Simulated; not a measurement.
What PBE and CCSD(T) cost for C2H4AlB

C2H4AlB has 8 atoms, and is taken here as neutral and with spin multiplicity 1. A run at the CCSD(T)/def2-TZVPP level (191 basis functions) needed 37 s, on 2 threads of an Arm Neoverse V2.

Neighbour distances include: Al–C 1.97 Å, Al–B 1.88 Å, C–C 1.53 Å, B–C 1.52 Å. Single points, run with an electronic-structure code. Settings: def2-TZVPP (191 functions). Hardware for each run: 2 threads of an Arm Neoverse V2.

Method     Energy (hartree)  Correlation energy (hartree)  HOMO–LUMO gap (eV)  Wall time  Notes
PBE-D4     −345.54480        –                             –                   2.3 s
r²SCAN-D4  −345.73140        –                             –                   5.5 s
B3LYP-D4   −345.85670        –                             –                   3.0 s
PBE0-D4    −345.57926        –                             5.56                3.1 s
ωB97M-V    −345.75356        –                             –                   9.0 s
CCSD(T)    −345.13538        −0.56456                      –                   37 s       8 frozen orbitals

With matching settings and hardware, r²SCAN-D4 took about 2.4 times as long as PBE-D4, ωB97M-V about 4.0 times and CCSD(T) about 16 times.

The CCSD(T) run was launched with:
    dft run in.yaml --threads 2 --pin off --events-out ev --progress --plain --max-ram 4352MiB

Times are wall-clock times, each measured once on a host shared with other jobs, which makes it rough. The times of the program are those of a development build of December 2026. Unless noted, its times include a search for a lower state from other starts. Results belong to these settings; their convergence is not shown here.
